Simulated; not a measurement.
# C5H7FO2S at 3 levels of theory: results, times and hardware

C5H7FO2S (SMILES C=C(F)S(=O)CC(C)=O) has 16 atoms, and is taken here as neutral and with spin multiplicity 1. A run at the CCSD(T)/def2-SVP level (165 basis functions) finished in 1.7 min, on 2 threads of an Intel Xeon Platinum 8375C (Ice Lake).

Neighbour distances include: S–O 1.52 Å, C–S 1.84 to 1.90 Å, C–F 1.34 Å, C–O 1.22 Å. Single points, computed with an electronic-structure code. Each one ran with 2 threads of an Intel Xeon Platinum 8375C (Ice Lake).
- MP2 (def2-TZVPP, 388 functions; 13 frozen orbitals): 31 s; energy −841.92932 hartree, correlation energy −1.71964 hartree
- CCSD(T) (def2-SVP, 165 functions; 13 frozen orbitals): 1.7 min; energy −840.99354 hartree, correlation energy −1.47516 hartree

No cost ratio is given, since the runs differ in settings.

Another geometry was used too. Neighbour distances include: S–O 1.46 Å, C–S 1.83 to 1.88 Å, C–F 1.34 Å, C–O 1.21 Å. Single point, run with an electronic-structure code. Settings: def2-SVP (165 functions); no search from other starts. r²SCAN-D4 took 3.6 s on 2 threads of an Intel Xeon Platinum 8375C (Ice Lake). Result: energy −842.42130 hartree, HOMO–LUMO gap 3.96 eV.

The CCSD(T)/def2-SVP run was launched with `dft run input.yaml --threads 2 --pin off --max-ram 5220MiB --events-out events.jsonl --progress --plain --runs-dir runs`.

Times are wall-clock times, each measured once on a shared host, where other jobs can slow it. The program was a development build of December 2026, and later builds may differ in speed. Unless noted, its times include a search for a lower state from other starts. Results belong to these settings; their convergence is not shown here.
